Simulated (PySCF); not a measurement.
C3H12NO3Sm at 2 levels of theory: results, times and hardware

C3H12NO3Sm has 20 atoms, and is taken here with a charge of −1 and with spin multiplicity 1. A run at the ωB97X level (189 basis functions) finished in 21 s in PySCF, on 4 threads of an Arm Neoverse V2, building on an earlier run.

Neighbour distances include: Sm–O 2.32 Å, Sm–N 2.78 Å, C–O 1.35 Å, N–H 1.02 Å. Single points with forces, run with PySCF 2.14.0. Settings: Sm lcecp-0-SVP with ECP52, O def2-SVP, C def2-SVP, H def2-SVP, N def2-SVP (189 functions); density fitting; 6 f electrons in the core, outside the multiplicity; started from an earlier run. Each one ran with 4 threads of an Arm Neoverse V2.

Method  Energy (hartree)  HOMO–LUMO gap (eV)  Wall time
revPBE  −430.56204        2.46                15 s
ωB97X   −430.56052        8.48                21 s

No ratio is drawn from the two times, because of a start from an earlier run.

The ωB97X run was launched with:
    OMP_NUM_THREADS=4 python run.py

Each time is the wall time of a single run on a shared host, where other jobs can slow it. The results hold for the settings shown, and need not be converged.
